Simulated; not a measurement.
# How long does r²SCAN take for HgZn3O4?

The system is a crystal of composition HgZn3O4. A run at the r²SCAN level (8 atoms, 6×6×6 k mesh) needed 12 s, on 2 threads of an Arm Neoverse V2. Every run below took under a minute.

Cell: 8 atoms, space group P-43m, edges of 4.712 Å, angles of 90°, 13.08 Å³ per atom. Single points with forces, stress and bands on a path, computed with an electronic-structure code. Settings: a 6×6×6 k mesh; no spin polarisation. Hardware for each run: 2 threads of an Arm Neoverse V2.

| Method | Basis | Gap (eV) | Pressure (GPa) | Wall time |
| --- | --- | --- | --- | --- |
| PBE | PAW, 420 eV | none | 5.4 | 4.9 s |
| r²SCAN | PAW, 500 eV | 0.14 | 0.0 | 12 s |

No ratio is drawn from the two times, since the runs differ in settings.

The r²SCAN run was launched with `dft run input.yaml --threads 2 --pin off --max-ram 3686MiB --backend cpu --events-out ev --progress --plain --runs-dir out`.

Times are wall-clock times, each measured once on a shared host, where other jobs can slow it. The times of the program are those of a development build of December 2026. Gaps are read on the k mesh, which can miss the band edges. Results belong to these settings; their convergence is not shown here.
